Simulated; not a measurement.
# Ga2H6O6 at 3 levels of theory: results, times and hardware

Ga2H6O6 has 14 atoms, and is taken here with a charge of −1 and with spin multiplicity 2. A run at the PBE0-D4/def2-SVP level (178 basis functions) needed 9.5 s, on 4 threads of an Arm Neoverse V2. Every run below took under ten seconds.

Neighbour distances: Ga–O 1.76 to 2.09 Å, O–O 1.44 Å, Ga–H 1.56 Å, O–H 0.96 to 1.02 Å. Single points, run with an electronic-structure code. Settings: def2-SVP (178 functions); unrestricted; no search from other starts. Each run used 4 threads of an Arm Neoverse V2.
- PBE-D4 (started from an earlier run): 5.5 s; energy −4302.83477 hartree
- HF (started from an earlier run): 7.5 s; energy −4298.31016 hartree
- PBE0-D4: 9.5 s; energy −4302.89542 hartree

No ratio to PBE-D4 is drawn for PBE0-D4, since the runs differ in settings. The highest filled level lies above zero in at least one run, where the extra charge is then held only by the finite basis.

The PBE0-D4 run was launched with `dft run in.yaml --threads 4 --pin off --events-out ev --progress --plain --max-ram 4787MiB`.

Times are wall-clock times, each measured once on a shared host, where other jobs can slow it. The program was a development build of December 2026, and later builds may differ in speed. The results hold for the settings shown, and need not be converged.
